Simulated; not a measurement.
# Timings for C4H4BN3: HF and r²SCAN

C4H4BN3 (SMILES Bc1nc[nH]c1C#N) has 12 atoms, and is taken here as neutral and with spin multiplicity 1. A run at the r²SCAN-D4/def2-SVP level (132 basis functions) took 2.7 s, on 2 threads of an Intel Xeon at 2.7 GHz.

Neighbour distances include: C–N 1.15 to 1.37 Å, C–C 1.40 Å, B–C 1.53 Å, N–H 1.01 Å. Single points, run with an electronic-structure code. Each run used 2 threads of an Intel Xeon at 2.7 GHz.

| Method | Basis | Energy (hartree) | HOMO–LUMO gap (eV) | Wall time | Notes |
| --- | --- | --- | --- | --- | --- |
| r²SCAN-D4 | def2-SVP (132 functions) | −343.44717 | 3.85 | 2.7 s | no search from other starts |
| HF | STO-3G (44 functions) | −337.49016 | – | 0.57 s |  |

No ratio is drawn from the two times, since the runs differ in settings.

The r²SCAN-D4/def2-SVP run was launched with `dft run input.yaml --threads 2 --pin off --max-ram 5220MiB --events-out events.jsonl --progress --plain --runs-dir runs`.

Times are wall-clock times, each measured once on a shared host, where other jobs can slow it. The program was a development build of December 2026, and later builds may differ in speed. Unless noted, its times include a search for a lower state from other starts. Results belong to these settings; their convergence is not shown here.
